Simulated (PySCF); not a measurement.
The cost of calculations on C3H10GaO

C3H10GaO (SMILES C[O][GaH-]([CH3])[CH3]) has 15 atoms, and is taken here with a charge of −1 and with spin multiplicity 1. A run at the ωB97X-D3(BJ)/ma-def2-TZVP level (252 basis functions) took 19 s in PySCF, on 1 thread of an Arm Neoverse V2. Every run below took under a minute.

Neighbour distances include: Ga–O 1.91 Å, Ga–C 2.03 Å, C–O 1.37 Å, Ga–H 1.62 Å. Single points, run with PySCF 2.14.0 (with in-house routines). Settings: density fitting. Each one ran with 1 thread of an Arm Neoverse V2.

Method        Basis                         Energy (hartree)  HOMO–LUMO gap (eV)  Wall time  Notes
LC-ωPBE       def2-SVP (138 functions)      −2119.79809       12.52               7.1 s      continuum solvent, acetone
ωB97X-D3(BJ)  ma-def2-TZVP (252 functions)  −2120.60891       7.93                19 s

No ratio is drawn from the two times, since the runs differ in settings.

Times are wall-clock times, each measured once on a shared host, where other jobs can slow it. The results hold for the settings shown, and need not be converged.
